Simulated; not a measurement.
# The cost of calculations on CH4MoO2S2

CH4MoO2S2 (SMILES C[O][Mo]([OH])(=[S])=[S]) has 10 atoms, and is taken here as neutral and with spin multiplicity 3, which need not be its ground state. A run at the CCSD(T)/def2-SVP level (129 basis functions) finished in 91 s, on 2 threads of an AMD EPYC 9R45 (Zen 5).

Neighbour distances include: Mo–S 2.19 Å, Mo–O 1.83 to 1.86 Å, C–O 1.40 Å, O–H 0.97 Å. Single points, run with an electronic-structure code. Settings: unrestricted; core potential. Each one ran with 2 threads of an AMD EPYC 9R45 (Zen 5).
- MP2 (def2-TZVPP, 289 functions; 13 frozen orbitals): 48 s; energy −1054.22779 hartree, correlation energy −1.53270 hartree
- CCSD(T) (def2-SVP, 129 functions; 13 frozen orbitals): 91 s; energy −1053.36516 hartree, correlation energy −1.20785 hartree

No ratio is drawn from the two times, since the runs differ in settings.

Another geometry was used too. Neighbour distances include: Mo–S 2.10 to 2.11 Å, Mo–O 1.83 to 1.86 Å, C–O 1.40 Å, O–H 0.96 Å. Single point, run with an electronic-structure code. Settings: cc-pVTZ-DK (291 functions); restricted open-shell. ωB97 took 2.6 min on 4 threads of an Arm Neoverse V1. Result: energy −5038.50487 hartree.

The CCSD(T)/def2-SVP run was launched with `dft run input.yaml --threads 2 --pin off --max-ram 6090MiB --events-out events.jsonl --progress --plain --runs-dir runs`.

Each time is the wall time of a single run on a shared host, where other jobs can slow it. The times of the program are those of a development build of December 2026. Unless noted, its times include a search for a lower state from other starts. Results belong to these settings; their convergence is not shown here.
